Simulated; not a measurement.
# Timings for K2CN2: PBE and r²SCAN

The system is a crystal of composition K2CN2. A relaxation of cell and atoms at the r²SCAN level (5 atoms, 6×6×4 k mesh) took 70 s, on 1 thread of an Arm Neoverse V1. Every run below took under five minutes.

Starting cell: 5 atoms, space group C2/m, edges of 4.104, 4.104 and 5.849 Å, angles of 103.3°, 103.3° and 89.3°, 18.64 Å³ per atom. Relaxations of cell and atoms, computed with an electronic-structure code. Settings: a 6×6×4 k mesh; no spin polarisation. Each run used 1 thread of an Arm Neoverse V1.
- PBE (plane waves to 420 eV with PAW): 30 s; relaxed volume 18.65 Å³/atom, gap 3.19 eV
- r²SCAN (plane waves to 500 eV with PAW): 70 s; relaxed volume 17.94 Å³/atom, gap 3.84 eV

No cost ratio is given, since the runs differ in settings.

The r²SCAN run was launched with `dft run input.yaml --threads 1 --pin off --max-ram 2560MiB --backend cpu --events-out ev --progress --plain --runs-dir out`.

Each time is the wall time of a single run on a shared host, where other jobs can slow it. The times of the program are those of a development build of December 2026. Gaps are read on the k mesh, which can miss the band edges. Results belong to these settings; their convergence is not shown here.
